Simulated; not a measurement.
# Timings for CH3FSnTe: r²SCAN, CCSD(T) and more

CH3FSnTe (SMILES C[Te]#[Sn][F]) has 7 atoms, and is taken here as neutral and with spin multiplicity 1. A run at the CCSD(T)/def2-SVP level (95 basis functions) finished in 56 s, on 1 thread of an AMD EPYC (Zen 3).

Neighbour distances: Sn–Te 2.76 Å, Sn–F 1.98 Å, C–Te 2.17 Å, C–H 1.10 Å. Single points, computed with an electronic-structure code. Settings: core potential. Each run used 1 thread of an AMD EPYC (Zen 3).

| Method | Basis | Energy (hartree) | Correlation energy (hartree) | HOMO–LUMO gap (eV) | Dipole (D) | Wall time | Notes |
| --- | --- | --- | --- | --- | --- | --- | --- |
| PBE0 | def2-TZVPD (219 functions) | −622.09686 | – | 3.87 | 1.43 | 37 s | also forces |
| MP2 | def2-TZVPP (204 functions) | −620.74414 | −1.20262 | – | – | 34 s | 10 frozen orbitals |
| CCSD(T) | def2-SVP (95 functions) | −619.94228 | −0.59441 | – | – | 56 s | 10 frozen orbitals |

No ratio to PBE0/def2-TZVPD is drawn for MP2/def2-TZVPP or CCSD(T)/def2-SVP, since the runs differ in settings.

Another geometry was used too. Neighbour distances: Sn–Te 2.75 Å, Sn–F 2.06 Å, C–Te 2.18 Å, C–H 1.08 Å. Single point, computed with an electronic-structure code. Settings: def2-SVP (95 functions); no search from other starts; core potential. r²SCAN-D4 took 8.4 s on 1 thread of an AMD EPYC (Zen 3). Result: energy −622.14758 hartree.

The CCSD(T)/def2-SVP run was launched with `dft run input.yaml --threads 1 --pin off --max-ram 2610MiB --events-out events.jsonl --progress --plain --runs-dir runs`.

Each time is the wall time of a single run on a shared host, where other jobs can slow it. The program was a development build of December 2026, and later builds may differ in speed. Unless noted, its times include a search for a lower state from other starts. Results belong to these settings; their convergence is not shown here.
